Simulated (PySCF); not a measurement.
# C6H5F2: results and run times by method

C6H5F2 (SMILES FC1=CC=CC(=[F+])C1) has 13 atoms, and is taken here with a charge of +1 and with spin multiplicity 1. A run at the ωB97X-D3(BJ)/def2-TZVP level (278 basis functions) took 18 s in PySCF, on 1 thread of an Arm Neoverse V1.

Neighbour distances: C–F 1.29 Å, C–C 1.37 to 1.47 Å, C–H 1.09 to 1.11 Å. TDDFT calculation with polarisability, computed with PySCF 2.14.0 (with in-house routines). Settings: def2-SVPD (206 functions); density fitting. CAM-B3LYP (6 singlets) took 28 s on 1 thread of an Arm Neoverse V1. Result: lowest singlet excitation 3.82 eV, HOMO–LUMO gap 6.74 eV.

The geometry is the same as above. Single point, run with PySCF 2.14.0 (with in-house routines). Settings: def2-TZVP (278 functions); density fitting; continuum solvent, benzonitrile. ωB97X-D3(BJ) took 18 s on 1 thread of an Arm Neoverse V1. Result: energy −431.39933 hartree, HOMO–LUMO gap 8.76 eV.

Times are wall-clock times, each measured once on a host shared with other jobs, which makes it rough. The results hold for the settings shown, and need not be converged.
